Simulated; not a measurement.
How long does MP2 take for C10H24Sn?

C10H24Sn has 35 atoms, and is taken here as neutral and with spin multiplicity 1. A run at the MP2/def2-SVP level (286 basis functions) finished in 4.0 s, on 4 threads of an AMD EPYC 9R45 (Zen 5), building on an earlier run.

Neighbour distances: Sn–C 2.19 Å, C–C 1.53 to 1.54 Å, C–H 1.11 Å. Single points, run with an electronic-structure code. Settings: no search from other starts; core potential; started from an earlier run. Each run used 4 threads of an AMD EPYC 9R45 (Zen 5).

Method      Basis                      Energy (hartree)  Correlation energy (hartree)  HOMO–LUMO gap (eV)  Wall time  Notes
PBE-D4      def2-TZVP (504 functions)  −609.39767        –                             5.55                4.6 s
r²SCAN-D4   def2-TZVP (504 functions)  −609.78020        –                             6.21                7.5 s
PBE0-D4     def2-TZVP (504 functions)  −609.48305        –                             7.52                11 s
r²SCANh-D4  def2-TZVP (504 functions)  −609.75680        –                             6.92                12 s
MP2         def2-SVP (286 functions)   −607.27209        −1.58004                      –                   4.0 s      14 frozen orbitals

No ratio to PBE-D4/def2-TZVP is drawn for the higher levels, because of different settings or a start from an earlier run.

The MP2/def2-SVP run was launched with:
    dft run in.yaml --threads 4 --pin off --events-out ev --progress --plain --max-ram 6963MiB

Times are wall-clock times, each measured once on a host shared with other jobs, which makes it rough. The times of the program are those of a development build of December 2026. Results belong to these settings; their convergence is not shown here.
